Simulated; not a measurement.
# What PBE and HSE06 cost for Si48C47F

The system is a supercell of composition Si48C47F with a charge of −2 per cell. A run at the HSE06 level (96 atoms, 1×1×1 shifted k mesh) needed 3.3 min, on 8 threads of an Intel Xeon 6975P-C (Granite Rapids), building on an earlier run. Every run below took under five minutes.

Cell: 96 atoms, edges of 10.718, 10.718 and 10.129 Å, angles of 90°, 90° and 120°, 10.50 Å³ per atom. Single points with forces, run with an electronic-structure code. Settings: spin-polarised; total moment held. Each one ran with 8 threads of an Intel Xeon 6975P-C (Granite Rapids).

| Method | Basis | k mesh | Gap (eV) | Largest force (eV/Å) | Net moment (μB) | Wall time | Notes |
| --- | --- | --- | --- | --- | --- | --- | --- |
| PBE | PAW (an earlier set), 420 eV | 2×2×2 shifted | 0.08 | 0.255 | 1.00 | 47 s | started from an earlier run; also populations, field gradients and analysis of states |
| r²SCAN | PAW (an earlier set), 500 eV | 1×1×1 shifted | 0.41 | 0.651 | 1.00 | 24 s |  |
| HSE06 | PAW (an earlier set), 420 eV | 1×1×1 shifted | 0.68 | 0.683 | 1.00 | 3.3 min | started from an earlier run; also populations, field gradients and analysis of states |

No ratio to PBE is drawn for r²SCAN or HSE06, since the runs differ in settings.

The HSE06 run was launched with `dft run input.yaml --threads 8 --pin off --max-ram 19783MiB --backend cpu --events-out ev --progress --plain --runs-dir out`.

Times are wall-clock times, each measured once on a host shared with other jobs, which makes it rough. The times of the program are those of a development build of December 2026. With spin, its times can include a search for a lower state. Gaps lie between the cell's highest filled and lowest empty level on the k mesh. The results hold for the settings shown, and need not be converged.
